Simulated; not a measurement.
# Timings for Al2O: PBE, CCSDT(Q) and more

Al2O has 3 atoms, and is taken here as neutral and with spin multiplicity 3, which need not be its ground state. A run at the CCSDT(Q)/cc-pVTZ level (98 basis functions) took 42 s, on one NVIDIA H100 GPU and 2 threads of an AMD EPYC 7R13 (Zen 3).

Neighbour distances: Al–O 1.70 Å. Single points, run with an electronic-structure code. Settings: unrestricted.

| Method | Basis | Energy (hartree) | Correlation energy (hartree) | Dipole (D) | Wall time | Hardware | Notes |
| --- | --- | --- | --- | --- | --- | --- | --- |
| PBE | cc-pVTZ (98 functions) | −559.75903 | – | – | 11 s | 1 × NVIDIA H100 + 2 threads, AMD EPYC 7R13 (Zen 3) |  |
| B97M-V | cc-pVTZ (98 functions) | −559.96265 | – | – | 20 s | 1 × NVIDIA H100 + 2 threads, AMD EPYC 7R13 (Zen 3) |  |
| r²SCAN | cc-pVTZ (98 functions) | −560.01827 | – | 0.04 | 8.0 s | 1 × NVIDIA H100 + 2 threads, AMD EPYC 7R13 (Zen 3) | also forces |
| HF | cc-pVTZ (98 functions) | −558.76551 | – | – | 6.0 s | 1 thread, AMD EPYC 7R13 (Zen 3) |  |
| B3LYP | cc-pVTZ (98 functions) | −560.14745 | – | – | 15 s | 1 × NVIDIA H100 + 2 threads, AMD EPYC 7R13 (Zen 3) |  |
| PBE0 | cc-pVTZ (98 functions) | −559.79760 | – | 0.30 | 12 s | 1 × NVIDIA H100 + 2 threads, AMD EPYC 7R13 (Zen 3) | also forces |
| ωB97M-V | cc-pVTZ (98 functions) | −560.05462 | – | 0.17 | 23 s | 1 × NVIDIA H100 + 2 threads, AMD EPYC 7R13 (Zen 3) | also forces |
| B2PLYP | cc-pVTZ (98 functions) | −559.83275 | – | – | 14 s | 1 × NVIDIA H100 + 2 threads, AMD EPYC 7R13 (Zen 3) | 11 frozen orbitals |
| RPA@PBE | cc-pVTZ (98 functions) | −559.27370 | −0.56585 | – | 11 s | 1 × NVIDIA H100 + 2 threads, AMD EPYC 7R13 (Zen 3) | 11 frozen orbitals |
| CCSD(T) | cc-pVTZ (98 functions) | −559.11013 | −0.34461 | – | 22 s | 1 × NVIDIA H100 + 2 threads, AMD EPYC 7R13 (Zen 3) | 11 frozen orbitals; also forces |
| CCSD(T) | def2-QZVPP (197 functions) | −559.15007 | −0.36723 | – | 3.9 min | 4 threads, Arm Neoverse V1 | 11 frozen orbitals |
| CCSDT(Q) | cc-pVTZ (98 functions) | −559.11249 | −0.34696 | – | 42 s | 1 × NVIDIA H100 + 2 threads, AMD EPYC 7R13 (Zen 3) | 11 frozen orbitals |

No ratio to PBE/cc-pVTZ is drawn for the higher levels, because of different hardware or settings or searches for a lower state. CCSDT(Q)/cc-pVTZ lies 2.36 millihartree below CCSD(T)/cc-pVTZ.

Another geometry was used too. Neighbour distances: Al–O 1.71 to 1.74 Å. The geometry need not be a minimum. Single points, computed with an electronic-structure code. Hardware for each run: 1 thread of an Arm Neoverse V1.

| Method | Basis | Energy (hartree) | Correlation energy (hartree) | Wall time | Notes |
| --- | --- | --- | --- | --- | --- |
| PBE | cc-pVDZ (50 functions) | −559.71003 | – | 38 s | unrestricted |
| MP2 | cc-pVDZ (50 functions) | −558.96717 | −0.25300 | 6.0 s | 11 frozen orbitals; unrestricted; also forces |
| SC-NEVPT2(4,6) | def2-SVP (50 functions) | −558.74754 | – | 28 s | frozen core; restricted open-shell; also forces |

No ratio to PBE/cc-pVDZ is drawn for MP2/cc-pVDZ or SC-NEVPT2(4,6)/def2-SVP, since the runs differ in settings.

The CCSDT(Q)/cc-pVTZ run was launched with `dft run in.yaml --threads 2 --pin off --events-out ev --progress --plain --max-ram 24576MiB --backend cuda --devices 0, --max-vram 18GiB`.

Times are wall-clock times, each measured once on a shared host, where other jobs can slow it. Other jobs may have used the GPU too. The times of the program are those of a development build of December 2026. Unless noted, its times include a search for a lower state from other starts. Results belong to these settings; their convergence is not shown here.
